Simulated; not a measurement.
# How long does PBE0 take for ZrNH4OClF2?

ZrNH4OClF2 has 10 atoms, and is taken here as neutral and with spin multiplicity 1. A geometry optimisation at the PBE0-D4/def2-SVP level (125 basis functions) took 54 s, on 4 threads of an AMD EPYC 9R45 (Zen 5). Every run below took under five minutes.

Neighbour distances at the start include: Zr–F 1.90 to 1.91 Å, Zr–O 2.03 Å, Zr–N 2.01 Å, Cl–H 1.34 Å. No bond of normal length joins ZrNH3OF2 and HCl, which come within 2.20 Å. Geometry optimisation, run with an electronic-structure code. Settings: def2-SVP (125 functions); core potential. PBE0-D4 took 54 s on 4 threads of an AMD EPYC 9R45 (Zen 5). Result: energy −838.75035 hartree, dipole 4.44 D.

Neighbour distances at the start include: Zr–F 1.91 Å, Zr–O 2.03 Å, Zr–N 2.02 Å, Cl–H 1.33 Å. No bond of normal length joins ZrNH3OF2 and HCl, which come within 2.20 Å. Geometry optimisation, computed with an electronic-structure code. Settings: def2-SVP (125 functions); core potential. r²SCAN-D4 took 2.4 min on 4 threads of an Arm Neoverse N1. Result: energy −839.09333 hartree, dipole 4.49 D.

The PBE0-D4 run was launched with `dft run input.yaml --threads 4 --pin off --max-ram 5120MiB --backend cpu --events-out ev --progress --plain --runs-dir out`.

Times are wall-clock times, each measured once on a host shared with other jobs, which makes it rough. The program was a development build of December 2026, and later builds may differ in speed. Unless noted, its times include a search for a lower state from other starts. Results belong to these settings; their convergence is not shown here.
